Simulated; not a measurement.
# Ge2H4 at 11 levels of theory: results, times and hardware

Ge2H4 has 6 atoms, and is taken here with a charge of +1 and with spin multiplicity 4, which need not be its ground state. A run at the CCSDT(Q)/cc-pVDZ level (74 basis functions) needed 53 s, on 1 thread of an Arm Neoverse V2.

Neighbour distances: Ge–Ge 2.46 Å, Ge–H 1.55 Å. Single points, computed with an electronic-structure code. Hardware for each run: 1 thread of an Arm Neoverse V2.

| Method | Basis | Energy (hartree) | Correlation energy (hartree) | Wall time | Notes |
| --- | --- | --- | --- | --- | --- |
| PBE | cc-pVDZ (74 functions) | −4155.24465 | – | 8.5 s | unrestricted |
| r²SCAN | cc-pVDZ (74 functions) | −4155.85983 | – | 22 s | unrestricted; also forces |
| HF | cc-pVDZ (74 functions) | −4152.58003 | – | 2.6 s | unrestricted |
| B3LYP | cc-pVDZ (74 functions) | −4155.97576 | – | 4.5 s | unrestricted |
| r²SCANh | cc-pVDZ (74 functions) | −4155.84488 | – | 18 s | unrestricted |
| ωB97X-V | cc-pVDZ (74 functions) | −4155.48575 | – | 17 s | unrestricted |
| B2PLYP | cc-pVDZ (74 functions) | −4155.03341 | – | 6.0 s | 28 frozen orbitals; unrestricted |
| RPA@PBE | cc-pVDZ (74 functions) | −4152.87036 | −0.33454 | 14 s | 28 frozen orbitals; unrestricted |
| MRCISD+Q(9,7) | STO-3G (40 functions) | −4105.56308 | – | 2.5 s | frozen core; restricted open-shell |
| CCSD(T) | cc-pVDZ (74 functions) | −4152.76840 | −0.18837 | 13 s | 28 frozen orbitals; unrestricted; also forces |
| CCSDT(Q) | cc-pVDZ (74 functions) | −4152.76996 | −0.18993 | 53 s | 28 frozen orbitals; unrestricted |

No ratio to PBE/cc-pVDZ is drawn for the higher levels, because of different settings or searches for a lower state. CCSDT(Q)/cc-pVDZ lies 1.56 millihartree below CCSD(T)/cc-pVDZ.

The CCSDT(Q)/cc-pVDZ run was launched with `dft run in.yaml --threads 1 --pin off --events-out ev --progress --plain --max-ram 2393MiB`.

Each time is the wall time of a single run on a shared host, where other jobs can slow it. The program was a development build of December 2026, and later builds may differ in speed. Unless noted, its times include a search for a lower state from other starts. The results hold for the settings shown, and need not be converged.
